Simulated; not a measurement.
# GeSiH2OF at 2 levels of theory: results, times and hardware

GeSiH2OF (SMILES [F][GeH][O][SiH]) has 6 atoms, and is taken here as neutral and with spin multiplicity 2. A run at the r²SCAN-D4/def2-SVP level (88 basis functions) needed 5.4 s, on 2 threads of an Intel Xeon at 2.5 GHz (Skylake/Cascade Lake).

Neighbour distances include: Ge–F 1.84 Å, Ge–O 2.09 Å, Si–O 1.55 Å, Ge–H 1.88 Å. Single points, computed with an electronic-structure code. Settings: unrestricted. Hardware for each run: 2 threads of an Intel Xeon at 2.5 GHz (Skylake/Cascade Lake).

| Method | Basis | Energy (hartree) | Wall time | Notes |
| --- | --- | --- | --- | --- |
| r²SCAN-D4 | def2-SVP (88 functions) | −2542.13587 | 5.4 s | no search from other starts |
| HF | STO-3G (39 functions) | −2510.23535 | 2.7 s |  |

No cost ratio is given, since the runs differ in settings.

The r²SCAN-D4/def2-SVP run was launched with `dft run input.yaml --threads 2 --pin off --max-ram 4350MiB --events-out events.jsonl --progress --plain --runs-dir runs`.

Each time is the wall time of a single run on a host shared with other jobs, which makes it rough. The program was a development build of December 2026, and later builds may differ in speed. Unless noted, its times include a search for a lower state from other starts. Results belong to these settings; their convergence is not shown here.
